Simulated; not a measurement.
# The cost of calculations on C2H4OS2

C2H4OS2 (SMILES SC1(S)CO1) has 9 atoms, and is taken here as neutral and with spin multiplicity 1. A run at the CCSD(T)/def2-SVP level (98 basis functions) finished in 27 s, on 2 threads of an AMD EPYC (Zen 3).

Neighbour distances include: C–S 1.81 Å, C–O 1.40 to 1.43 Å, C–C 1.47 Å, S–H 1.35 Å. Single points, computed with an electronic-structure code. Hardware for each run: 2 threads of an AMD EPYC (Zen 3).
- MP2 (def2-TZVPP, 233 functions; 13 frozen orbitals): 24 s; energy −948.92941 hartree, correlation energy −0.91939 hartree
- CCSD(T) (def2-SVP, 98 functions; 13 frozen orbitals): 27 s; energy −948.34402 hartree, correlation energy −0.79358 hartree

No ratio is drawn from the two times, since the runs differ in settings.

Another geometry was used too. Neighbour distances include: C–S 1.81 Å, C–O 1.37 to 1.40 Å, C–C 1.46 Å, S–H 1.33 Å. Single point, computed with an electronic-structure code. Settings: def2-SVP (98 functions); no search from other starts. r²SCAN-D4 took 6.3 s on 2 threads of an AMD EPYC (Zen 3). Result: energy −949.66821 hartree, HOMO–LUMO gap 5.36 eV.

The CCSD(T)/def2-SVP run was launched with `dft run input.yaml --threads 2 --pin off --max-ram 5220MiB --events-out events.jsonl --progress --plain --runs-dir runs`.

Each time is the wall time of a single run on a host shared with other jobs, which makes it rough. The program was a development build of December 2026, and later builds may differ in speed. Unless noted, its times include a search for a lower state from other starts. The results hold for the settings shown, and need not be converged.
